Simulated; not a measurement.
# CH6Ge2: results and run times by method

CH6Ge2 (SMILES [CH3][GeH2][GeH]) has 9 atoms, and is taken here as neutral and with spin multiplicity 1. A run at the CCSD(T)/def2-TZVP level (163 basis functions) took 36 s, on 2 threads of an Intel Xeon Platinum 8488C (Sapphire Rapids). Every run below took under a minute.

Neighbour distances: Ge–Ge 2.50 Å, Ge–C 1.96 Å, Ge–H 1.55 to 1.60 Å, C–H 1.10 Å. Single points, run with an electronic-structure code. Hardware for each run: 2 threads of an Intel Xeon Platinum 8488C (Sapphire Rapids).

| Method | Basis | Energy (hartree) | Correlation energy (hartree) | HOMO–LUMO gap (eV) | Dipole (D) | Wall time | Notes |
| --- | --- | --- | --- | --- | --- | --- | --- |
| PBE0 | def2-TZVPD (199 functions) | −4195.12114 | – | 3.24 | 0.64 | 5.1 s | also forces |
| CCSD(T) | def2-TZVP (163 functions) | −4192.79103 | −0.71776 | – | – | 36 s | 19 frozen orbitals |

No ratio is drawn from the two times, since the runs differ in settings.

Another geometry was used too. Neighbour distances: Ge–Ge 2.48 Å, Ge–C 1.99 Å, Ge–H 1.53 to 1.61 Å, C–H 1.09 Å. Single point, computed with an electronic-structure code. Settings: def2-SVP (108 functions); no search from other starts. r²SCAN-D4 took 1.2 s on 2 threads of an Intel Xeon Platinum 8488C (Sapphire Rapids). Result: energy −4195.08656 hartree, HOMO–LUMO gap 1.94 eV.

The CCSD(T)/def2-TZVP run was launched with `dft run input.yaml --threads 2 --pin off --max-ram 4350MiB --events-out events.jsonl --progress --plain --runs-dir runs`.

Each time is the wall time of a single run on a shared host, where other jobs can slow it. The program was a development build of December 2026, and later builds may differ in speed. Unless noted, its times include a search for a lower state from other starts. The results hold for the settings shown, and need not be converged.
